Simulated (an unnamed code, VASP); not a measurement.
Timings for NbBS4: r²SCAN

The system is a crystal of composition NbBS4. A relaxation of cell and atoms at the r²SCAN+rVV10 level (6 atoms, 4×4×8 k mesh) finished in 66 min in VASP, with 1 MPI rank on an AMD EPYC (Zen 5).

Starting cell: 6 atoms, space group Cmmm, edges of 5.953, 5.953 and 3.036 Å, angles of 90°, 90° and 80.2°, 17.67 Å³ per atom. Relaxation of cell and atoms, computed with VASP 6.6.1. Settings: plane waves to 550 eV with PAW (B, Nb_sv, S); a 4×4×8 k mesh; no spin polarisation. r²SCAN+rVV10 took 66 min with 1 MPI rank on an AMD EPYC (Zen 5). Result: relaxed volume 18.69 Å³/atom, gap 0.41 eV.

The time of r²SCAN+rVV10 includes a first relaxation with PBE, which took 20 min.

Starting cell: 6 atoms, edges of 5.992, 5.916 and 3.048 Å, angles of 89.3°, 89.5° and 80.6°, 17.76 Å³ per atom. Relaxation of cell and atoms, computed with the unnamed code. Settings: plane waves to 420 eV with PAW; a 4×4×6 k mesh; no spin polarisation; PBEsol. Result: relaxed volume 18.10 Å³/atom, gap 0.43 eV.

Each step of the r²SCAN+rVV10 run was launched with:
    mpirun -np 1 vasp_std > vasp.out

Times are wall-clock times, each measured once on a host shared with other jobs, which makes it rough. The unnamed code was a development build of December 2026. Gaps are read on the k mesh, which can miss the band edges. Results belong to these settings; their convergence is not shown here.
